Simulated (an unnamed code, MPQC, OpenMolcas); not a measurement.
# C2H3B at 15 levels of theory: results, times and hardware

C2H3B (SMILES B1C=C1) has 6 atoms, and is taken here as neutral and with spin multiplicity 1. A run at the CCSD(T)/def2-QZVPP level (261 basis functions) took 4.5 min in the unnamed code, on 2 threads of an Arm Neoverse V2.

Neighbour distances: C–C 1.35 Å, B–C 1.47 Å, C–H 1.08 Å, B–H 1.18 Å. Single points, run with the unnamed code. Hardware for each run: 2 threads of an Arm Neoverse V2.

| Method | Basis | Energy (hartree) | Correlation energy (hartree) | HOMO–LUMO gap (eV) | Dipole (D) | Wall time | Notes |
| --- | --- | --- | --- | --- | --- | --- | --- |
| BLYP-D4 | def2-TZVPP (135 functions) | −102.79024 | – | 5.33 | – | 0.70 s |  |
| revPBE-D4 | def2-TZVPP (135 functions) | −102.81348 | – | 5.33 | – | 0.70 s |  |
| B97M-V | def2-TZVPP (135 functions) | −102.84952 | – | 6.07 | – | 2.9 s |  |
| r²SCAN-D4 | def2-TZVPP (135 functions) | −102.76408 | – | 5.87 | 1.18 | 1.6 s | also forces |
| BHLYP-D4 | def2-TZVPP (135 functions) | −102.77555 | – | 10.22 | – | 0.90 s |  |
| HSE06-D4 | def2-TZVPP (135 functions) | −102.69230 | – | 6.96 | – | 1.1 s |  |
| PBE0-D4 | def2-TZVPP (135 functions) | −102.69919 | – | 7.75 | – | 0.85 s |  |
| B2PLYP | def2-TZVPP (135 functions) | −102.73323 | – | – | – | 1.4 s | 3 frozen orbitals |
| RPA@PBE | def2-TZVPP (135 functions) | −102.79159 | −0.67308 | – | – | 1.4 s | 3 frozen orbitals |
| CCSD(T) | def2-TZVPP (135 functions) | −102.58295 | −0.44189 | – | – | 2.7 s | 3 frozen orbitals |
| CCSD(T) | def2-QZVPP (261 functions) | −102.60996 | −0.46438 | – | – | 4.5 min | 3 frozen orbitals |

With matching settings and hardware, B2PLYP/def2-TZVPP took about 0.49 times as long as B97M-V/def2-TZVPP, RPA@PBE/def2-TZVPP about 0.47 times and CCSD(T)/def2-TZVPP about as long. A ratio under one can come from fewer iterations or a quieter host. No ratio to B97M-V/def2-TZVPP is drawn for BHLYP-D4/def2-TZVPP, PBE0-D4/def2-TZVPP or CCSD(T)/def2-QZVPP, because of different settings or a very short run.

Another geometry was used too. Neighbour distances: C–C 1.35 Å, B–C 1.48 Å, C–H 1.07 Å, B–H 1.15 Å. Single points, run with MPQC 2.3.1. Settings: started from an earlier run.

| Method | Basis | Energy (hartree) | Correlation energy (hartree) | HOMO–LUMO gap (eV) | Hardware | Notes |
| --- | --- | --- | --- | --- | --- | --- |
| BLYP | cc-pVTZ (132 functions) | −102.78085 | – | 5.34 | 1 thread, Intel Xeon at 2.7 GHz |  |
| HF | cc-pVTZ (132 functions) | −102.13724 | – | 14.93 | 1 thread, Arm Neoverse V1 | also forces |
| B3LYP | STO-6G (18 functions) | −101.31763 | – | 8.95 | 1 thread, Arm Neoverse N1 |  |
| MP2 | 3-21G (33 functions) | −101.74109 | −0.21882 | – | 1 thread, Arm Neoverse V1 | 3 frozen orbitals; also forces |

No ratio to BLYP/cc-pVTZ is drawn for B3LYP/STO-6G or MP2/3-21G, since the runs differ in hardware and settings.

The geometry is the same as just above. Single points, computed with OpenMolcas 26.06. Each run used 1 thread of an Intel Xeon Platinum 8375C (Ice Lake).

| Method | Basis | Energy (hartree) | Correlation energy (hartree) | HOMO–LUMO gap (eV) | Dipole (D) | Notes |
| --- | --- | --- | --- | --- | --- | --- |
| BLYP | 6-31G (33 functions) | −102.71122 | – | 5.54 | 1.19 | also forces |
| HF | def2-SVP (57 functions) | −102.02789 | – | 15.42 | 1.09 | also forces |
| PBE0 | def2-SVP (57 functions) | −102.58546 | – | 7.85 | 1.18 | also forces |
| MP2 | 3-21G (33 functions) | −101.74109 | −0.21882 | – | – | 3 frozen orbitals |
| CCSD(T) | aug-cc-pVDZ (96 functions) | −102.49306 | −0.38081 | – | – | 3 frozen orbitals; Cholesky decomposition |

The CCSD(T)/def2-QZVPP run was launched with `dft run in.yaml --threads 2 --pin off --events-out ev --progress --plain --max-ram 4352MiB`.

Times are wall-clock times, each measured once on a host shared with other jobs, which makes it rough. The times of the unnamed code are those of a development build of December 2026. Unless noted, its times include a search for a lower state from other starts. The results hold for the settings shown, and need not be converged.
